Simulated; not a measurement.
# CH3FIIn: results and run times by method

CH3FIIn (SMILES [CH3][In]([F])[I]) has 7 atoms, and is taken here as neutral and with spin multiplicity 3, which need not be its ground state. A run at the CCSD(T)/def2-SVP level (95 basis functions) needed 8.0 min, on 1 thread of an Arm Neoverse V2. Every run below took under ten minutes.

Neighbour distances: In–I 2.64 Å, In–F 1.95 Å, In–C 2.13 Å, C–H 1.09 Å. Single points, computed with an electronic-structure code. Settings: def2-SVP (95 functions); unrestricted; core potential. Each one ran with 1 thread of an Arm Neoverse V2.

| Method | Energy (hartree) | Correlation energy (hartree) | Wall time | Notes |
| --- | --- | --- | --- | --- |
| SVWN5 | −625.66499 | – | 21 s |  |
| revPBE | −627.44564 | – | 38 s |  |
| r²SCAN | −627.51583 | – | 83 s |  |
| HF | −624.70830 | – | 37 s |  |
| B3LYP | −627.55576 | – | 49 s |  |
| BHLYP | −627.19035 | – | 49 s |  |
| PBE0 | −627.25904 | – | 44 s |  |
| B2PLYP | −626.70398 | – | 79 s | 10 frozen orbitals |
| MP2 | −625.23051 | −0.52221 | 51 s | 10 frozen orbitals |
| RPA@PBE | −625.51981 | −0.88703 | 65 s | 10 frozen orbitals |
| CCSD(T) | −625.28042 | −0.57212 | 8.0 min | 10 frozen orbitals |

No ratio to SVWN5 is drawn for the higher levels, because of different settings or searches for a lower state. MP2 gives 91 % of the correlation energy of CCSD(T).

The CCSD(T) run was launched with `dft run run.yaml --threads 1 --pin off --max-ram 2610MiB --events-out events.jsonl --progress --plain --runs-dir runs`.

Each time is the wall time of a single run on a host shared with other jobs, which makes it rough. The program was a development build of December 2026, and later builds may differ in speed. Unless noted, its times include a search for a lower state from other starts. Results belong to these settings; their convergence is not shown here.
